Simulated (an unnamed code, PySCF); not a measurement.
Timings for C4H14O4STi: PBE, CCSD(T) and more

C4H14O4STi has 24 atoms, and is taken here as neutral and with spin multiplicity 1. A run at the CCSD(T)/def2-TZVP level (396 basis functions) needed 28 s in the unnamed code, on one NVIDIA H100 GPU and 5 threads of an AMD EPYC 7R13 (Zen 3).

Neighbour distances: Ti–O 1.77 to 1.80 Å, C–O 1.38 to 1.39 Å, S–H 1.35 to 1.36 Å, C–H 1.10 to 1.11 Å. No bond of normal length joins C4H12O4Ti and H2S, which come within 2.06 Å. Single points, computed with the unnamed code. Each run used one NVIDIA H100 GPU and 5 threads of an AMD EPYC 7R13 (Zen 3).

Method     Basis                      Energy (hartree)  Dipole (D)  Wall time  Notes
LDA        def2-TZVPP                 −1702.74580       2.64        3.3 s      also forces
PBE-D4     def2-TZVPP                 −1708.89584       2.50        3.2 s      also forces
B97M-V     def2-TZVPP                 −1709.39716       2.44        4.9 s      also forces
r²SCAN-D4  def2-TZVPP                 −1709.51069       2.57        3.8 s      also forces
B3LYP-D4   def2-TZVPP                 −1709.88326       2.48        3.5 s      also forces
PBE0-D4    def2-TZVPP                 −1708.94591       2.54        3.3 s      also forces
ωB97M-V    def2-TZVPP                 −1709.51371       2.47        5.4 s      also forces
PBE-QIDH   def2-TZVPP                 −1708.66601       –           4.8 s
MP2        def2-TZVPP                 −1707.66524       –           3.0 s
CCSD(T)    def2-TZVP (396 functions)  −1707.74242       –           28 s

No ratio to PBE-D4/def2-TZVPP is drawn for the higher levels, because of different settings or a GPU on a shared host.

The geometry is the same as above. Single points, computed with PySCF 2.14.0. Settings: density fitting. Each one ran with 4 threads of an Intel Xeon Platinum 8488C (Sapphire Rapids).

Method     Basis                       Energy (hartree)  Correlation energy (hartree)  HOMO–LUMO gap (eV)  Dipole (D)  Notes
PBE-D4     def2-TZVPP (550 functions)  −1708.89610       –                             3.98                2.50
r²SCAN-D4  def2-TZVPP (550 functions)  −1709.51101       –                             4.34                2.57
PBE0-D4    def2-TZVPP (550 functions)  −1708.94606       –                             6.21                2.54
B2PLYP     def2-TZVPP (550 functions)  −1709.16269       –                             –                   –           18 frozen orbitals
MP2        def2-TZVPP (550 functions)  −1707.66469       −2.28656                      –                   –           18 frozen orbitals
CCSD(T)    def2-SVP (231 functions)    −1706.51600       −1.93326                      –                   –           18 frozen orbitals

The CCSD(T)/def2-SVP run was launched with:
    python input.py

Each time is the wall time of a single run on a host shared with other jobs, which makes it rough. Other jobs may have used the GPU too. The unnamed code was a development build of December 2026, and later builds may differ in speed. Unless noted, its times include a search for a lower state from other starts. Results belong to these settings; their convergence is not shown here.
